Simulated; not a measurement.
# C3H5BrO at 2 levels of theory: results, times and hardware

C3H5BrO (SMILES CCC(=O)Br) has 10 atoms, and is taken here as neutral and with spin multiplicity 3, which need not be its ground state. A run at the PBE0/def2-TZVPD level (253 basis functions) needed 37 s, on 2 threads of an Intel Xeon at 2.7 GHz. Every run below took under a minute.

Neighbour distances: C–Br 2.00 Å, C–O 1.18 Å, C–C 1.51 to 1.52 Å, C–H 1.10 Å. Single point, run with an electronic-structure code. Settings: def2-TZVPD (253 functions); unrestricted. PBE0 took 37 s on 2 threads of an Intel Xeon at 2.7 GHz. Result: energy −2766.11029 hartree.

Another geometry was used too. Neighbour distances: C–Br 1.99 Å, C–O 1.18 Å, C–C 1.49 to 1.52 Å, C–H 1.09 Å. Single point, computed with an electronic-structure code. Settings: def2-SVP (113 functions); unrestricted; no search from other starts. r²SCAN-D4 took 4.2 s on 2 threads of an Intel Xeon at 2.7 GHz. Result: energy −2765.98308 hartree.

The PBE0/def2-TZVPD run was launched with `dft run input.yaml --threads 2 --pin off --max-ram 4350MiB --events-out events.jsonl --progress --plain --runs-dir runs`.

Each time is the wall time of a single run on a host shared with other jobs, which makes it rough. The times of the program are those of a development build of December 2026. Unless noted, its times include a search for a lower state from other starts. The results hold for the settings shown, and need not be converged.
